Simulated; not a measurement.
# CoSn8O16: results and run times by method

The system is a supercell of composition CoSn8O16 with a charge of +2 per cell. A run at the r²SCAN level (25 atoms, 1×1×1 shifted k mesh) needed 21 s, on 8 threads of an Intel Xeon 6975P-C (Granite Rapids). Every run below took under a minute.

Cell: 25 atoms, edges of 6.827, 6.827 and 6.476 Å, angles of 90°, 12.07 Å³ per atom. Single points with forces, run with an electronic-structure code. Settings: a 1×1×1 shifted k mesh; spin-polarised; total moment held. Each run used 8 threads of an Intel Xeon 6975P-C (Granite Rapids).
- LDA (plane waves to 420 eV with PAW (an earlier set)): 2.3 s; gap 0.53 eV, largest force 0.553 eV/Å, net moment 1.00 μB
- PBE (plane waves to 550 eV with PAW (an earlier set)): 3.7 s; gap 0.73 eV, largest force 0.030 eV/Å, net moment 1.00 μB
- r²SCAN (plane waves to 500 eV with PAW (an earlier set)): 21 s; gap 1.42 eV, net moment 1.00 μB

No ratio to PBE is drawn for r²SCAN, since the runs differ in settings.

The r²SCAN run was launched with `dft run input.yaml --threads 8 --pin off --max-ram 18841MiB --backend cpu --events-out ev --progress --plain --runs-dir out`.

Times are wall-clock times, each measured once on a shared host, where other jobs can slow it. The times of the program are those of a development build of December 2026. With spin, its times can include a search for a lower state. Gaps lie between the cell's highest filled and lowest empty level on the k mesh. The 1×1×1 mesh is coarse, and a denser one would cost more. Some runs may not have reached the lowest state. The results hold for the settings shown, and need not be converged.
